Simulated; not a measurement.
CH6AsBOSi at 12 levels of theory: results, times and hardware

CH6AsBOSi (SMILES O=CB([SiH3])[AsH2]) has 11 atoms, and is taken here as neutral and with spin multiplicity 1. A run at the CCSD(T)/def2-TZVPP level (267 basis functions) finished in 5.3 min, on 4 threads of an Arm Neoverse V2. Every run below took under ten minutes.

Neighbour distances include: B–As 1.98 Å, B–Si 2.01 Å, C–O 1.21 Å, B–C 1.56 Å. Single points, run with an electronic-structure code. Hardware for each run: 4 threads of an Arm Neoverse V2.

Method      Basis                       Energy (hartree)  Correlation energy (hartree)  HOMO–LUMO gap (eV)  Dipole (D)  Wall time  Notes
BLYP-D4     def2-TZVPP (267 functions)  −2667.19422       –                             2.26                –           2.6 s
revPBE-D4   def2-TZVPP (267 functions)  −2666.92321       –                             2.18                –           2.7 s
B97M-V      def2-TZVPP (267 functions)  −2666.67819       –                             2.80                –           13 s
r²SCAN-D4   def2-TZVPP (267 functions)  −2667.06042       –                             2.63                2.29        6.5 s      also forces
HF          cc-pVTZ (251 functions)     −2664.09922       –                             –                   2.35        4.6 s      also forces
HSE06-D4    def2-TZVPP (267 functions)  −2666.60552       –                             3.74                –           4.7 s
PBE0-D4     def2-TZVPP (267 functions)  −2666.61860       –                             4.52                –           4.3 s
r²SCANh-D4  def2-TZVPP (267 functions)  −2667.04446       –                             3.51                –           7.5 s
B2PLYP      def2-TZVPP (267 functions)  −2666.56452       –                             –                   –           8.5 s      17 frozen orbitals
MP2         def2-QZVPP (510 functions)  −2665.32627       −1.20531                      –                   –           35 s       17 frozen orbitals
RPA@PBE     def2-TZVPP (267 functions)  −2665.44925       −1.46934                      –                   –           7.5 s      17 frozen orbitals
CCSD(T)     def2-TZVPP (267 functions)  −2665.02453       −0.96362                      –                   –           5.3 min    17 frozen orbitals

At the same numerical settings on the same kind of machine, B2PLYP/def2-TZVPP took about 3.3 times as long as BLYP-D4/def2-TZVPP, RPA@PBE/def2-TZVPP about 2.9 times and CCSD(T)/def2-TZVPP about 120 times. No ratio to BLYP-D4/def2-TZVPP is drawn for r²SCAN-D4/def2-TZVPP or MP2/def2-QZVPP, since the runs differ in settings.

The CCSD(T)/def2-TZVPP run was launched with:
    dft run in.yaml --threads 4 --pin off --events-out ev --progress --plain --max-ram 10444MiB

Each time is the wall time of a single run on a shared host, where other jobs can slow it. The program was a development build of December 2026, and later builds may differ in speed. Unless noted, its times include a search for a lower state from other starts. The results hold for the settings shown, and need not be converged.
